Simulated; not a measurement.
# How long does r²SCAN take for YbPb5?

The system is a crystal of composition YbPb5. A run at the r²SCAN level (6 atoms, 10×10×4 k mesh) took 5.3 min, on 1 thread of an Arm Neoverse V1.

Cell: 6 atoms, space group P4/mmm, edges of 3.653, 3.653 and 14.112 Å, angles of 90°, 31.38 Å³ per atom. Single points with forces, stress, bands on a path, DOS, Bader charges and populations, computed with an electronic-structure code. Settings: a 10×10×4 k mesh; no spin polarisation. Hardware for each run: 1 thread of an Arm Neoverse V1.

| Method | Basis | Gap (eV) | Pressure (GPa) | Largest force (eV/Å) | Wall time | Notes |
| --- | --- | --- | --- | --- | --- | --- |
| PBE | PAW, 420 eV | none | 0.0 | 0.001 | 2.8 min | also fields on a grid |
| PBEsol | PAW, 420 eV | none | −2.6 | 0.015 | 2.8 min |  |
| r²SCAN | PAW, 500 eV | none | −1.2 | 0.064 | 5.3 min | also fields on a grid |

No ratio to PBE is drawn for r²SCAN, since the runs differ in settings.

The r²SCAN run was launched with `dft run input.yaml --threads 1 --pin off --max-ram 2560MiB --backend cpu --events-out ev --progress --plain --runs-dir out`.

Times are wall-clock times, each measured once on a host shared with other jobs, which makes it rough. The program was a development build of December 2026, and later builds may differ in speed. Results belong to these settings; their convergence is not shown here.
